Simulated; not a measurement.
What PBE and CCSD(T) cost for C8H4N2

C8H4N2 has 14 atoms, and is taken here with a charge of +1 and with spin multiplicity 2. A run at the CCSD(T)/def2-TZVPP level (366 basis functions) needed 4.1 min, on one NVIDIA H100 GPU and 2 threads of an AMD EPYC 7R13 (Zen 3). Every run below took under five minutes.

Neighbour distances: C–N 1.15 Å, C–C 1.38 to 1.43 Å, C–H 1.08 Å. Single points, computed with an electronic-structure code. Settings: unrestricted. Each run used one NVIDIA H100 GPU and 2 threads of an AMD EPYC 7R13 (Zen 3).

Method     Basis                       Energy (hartree)  Correlation energy (hartree)  Wall time  Notes
PBE-D4     def2-TZVPP (366 functions)  −416.02122        –                             22 s
r²SCAN-D4  def2-TZVPP (366 functions)  −416.28385        –                             17 s
B3LYP-D4   def2-TZVPP (366 functions)  −416.54264        –                             19 s
PBE0-D4    def2-TZVPP (366 functions)  −416.02605        –                             14 s
ωB97M-V    def2-TZVPP (366 functions)  −416.37470        –                             28 s
B2PLYP     def2-TZVPP (366 functions)  −416.17335        –                             18 s       10 frozen orbitals
MP2        def2-QZVPP (690 functions)  −415.58751        −1.59233                      41 s       10 frozen orbitals
CCSD(T)    def2-TZVPP (366 functions)  −415.61812        −1.63913                      4.1 min    10 frozen orbitals

No ratio to PBE-D4/def2-TZVPP is drawn for the higher levels, because of different settings or searches for a lower state. ⟨S²⟩ of the unrestricted determinant reaches 1.26, against 0.75 for a pure spin state.

The CCSD(T)/def2-TZVPP run was launched with:
    dft run in.yaml --threads 2 --pin off --events-out ev --progress --plain --max-ram 32768MiB --backend cuda --devices 0, --max-vram 18GiB

Each time is the wall time of a single run on a shared host, where other jobs can slow it. Other jobs may have used the GPU too. The program was a development build of December 2026, and later builds may differ in speed. Unless noted, its times include a search for a lower state from other starts. Results belong to these settings; their convergence is not shown here.
